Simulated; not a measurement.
# Timings for C3H3GaLi: MP2 and CCSD(T)

C3H3GaLi has 8 atoms, and is taken here with a charge of −1 and with spin multiplicity 1. A run at the CCSD(T)/def2-SVPD level (134 basis functions) took 32 s, on 2 threads of an Arm Neoverse V1. Every run below took under a minute.

Neighbour distances include: Ga–C 2.03 Å, Li–Ga 2.53 Å, C–C 1.29 to 1.35 Å, Li–C 2.00 to 2.32 Å. Single points, computed with an electronic-structure code. Hardware for each run: 2 threads of an Arm Neoverse V1.
- MP2 (def2-TZVPPD, 238 functions; 12 frozen orbitals): 9.0 s; energy −2046.77373 hartree, correlation energy −0.76591 hartree
- CCSD(T) (def2-SVPD, 134 functions; 12 frozen orbitals): 32 s; energy −2046.33196 hartree, correlation energy −0.70455 hartree

No ratio is drawn from the two times, since the runs differ in settings.

The CCSD(T)/def2-SVPD run was launched with `dft run input.yaml --threads 2 --pin off --max-ram 4350MiB --events-out events.jsonl --progress --plain --runs-dir runs`.

Each time is the wall time of a single run on a shared host, where other jobs can slow it. The times of the program are those of a development build of December 2026. Unless noted, its times include a search for a lower state from other starts. Results belong to these settings; their convergence is not shown here.
